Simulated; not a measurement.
# TeSe: results and run times by method

The system is a periodic cell of composition TeSe. A run at the HSE06 level (6 atoms, 4×4×2 k mesh) needed 3.8 min, on 4 threads of an Arm Neoverse V1. Every run below took under ten minutes.

Cell: 6 atoms, space group P1, edges of 4.315, 4.365 and 10.983 Å, angles of 89.1°, 89.5° and 61.1°, 30.19 Å³ per atom. Single points with forces, stress and bands on a path, computed with an electronic-structure code. Settings: no spin polarisation. Hardware for each run: 4 threads of an Arm Neoverse V1.

| Method | Basis | k mesh | Gap (eV) | Pressure (GPa) | Largest force (eV/Å) | Wall time | Notes |
| --- | --- | --- | --- | --- | --- | --- | --- |
| PBE | PAW, 420 eV | 8×8×2 | 0.68 | 1.8 | 0.287 | 28 s |  |
| r²SCAN | PAW, 500 eV | 8×8×2 | 0.87 | 0.9 | 0.041 | 44 s |  |
| HSE06 | PAW, 420 eV | 4×4×2 | 1.32 | −0.2 | 0.263 | 3.8 min |  |
| PBE0 | PAW, 420 eV | 4×4×2 | 1.95 | −0.2 | 0.317 | 3.8 min | also fields on a grid |

No ratio to PBE is drawn for r²SCAN, HSE06 or PBE0, since the runs differ in settings.

Starting cell: 6 atoms, space group P1, edges of 4.424, 4.532 and 10.897 Å, angles of 88.7°, 89.4° and 61.8°, 32.08 Å³ per atom. Relaxations of cell and atoms, computed with an electronic-structure code. Settings: an 8×8×4 k mesh; no spin polarisation.

| Method | Basis | Relaxed volume (Å³/atom) | Gap (eV) | Wall time | Hardware | Notes |
| --- | --- | --- | --- | --- | --- | --- |
| PBE | PAW, 420 eV | 31.21 | 0.61 | 8.6 min | 1 thread, Intel Xeon 6975P-C (Granite Rapids) | also fields on a grid |
| r²SCAN | PAW, 500 eV | 32.33 | 1.01 | 7.4 min | 4 threads, Arm Neoverse V1 |  |

No cost ratio is given, since the runs differ in hardware and settings.

The HSE06 run was launched with `dft run input.yaml --threads 4 --pin off --max-ram 5529MiB --backend cpu --events-out ev --progress --plain --runs-dir out`.

Each time is the wall time of a single run on a shared host, where other jobs can slow it. The program was a development build of December 2026, and later builds may differ in speed. Gaps are read on the k mesh, which can miss the band edges. The results hold for the settings shown, and need not be converged.
